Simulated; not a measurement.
# How long does r²SCAN take for C4H7FGe?

C4H7FGe (SMILES C=[C]([GeH3])C=CF) has 13 atoms, and is taken here as neutral and with spin multiplicity 1. A run at the r²SCAN-D4/def2-SVP level (137 basis functions) needed 6.0 s, on 2 threads of an AMD EPYC (Zen 3). Every run below took under ten seconds.

Neighbour distances include: Ge–C 1.97 Å, C–F 1.35 Å, C–C 1.33 to 1.45 Å, Ge–H 1.49 to 1.50 Å. Single points, run with an electronic-structure code. Hardware for each run: 2 threads of an AMD EPYC (Zen 3).
- r²SCAN-D4 (def2-SVP, 137 functions; no search from other starts): 6.0 s; energy −2332.82382 hartree, HOMO–LUMO gap 4.30 eV
- HF (STO-3G, 50 functions): 0.96 s; energy −2303.42461 hartree

No cost ratio is given, since the runs differ in settings.

The r²SCAN-D4/def2-SVP run was launched with `dft run input.yaml --threads 2 --pin off --max-ram 5220MiB --events-out events.jsonl --progress --plain --runs-dir runs`.

Times are wall-clock times, each measured once on a host shared with other jobs, which makes it rough. The times of the program are those of a development build of December 2026. Unless noted, its times include a search for a lower state from other starts. Results belong to these settings; their convergence is not shown here.
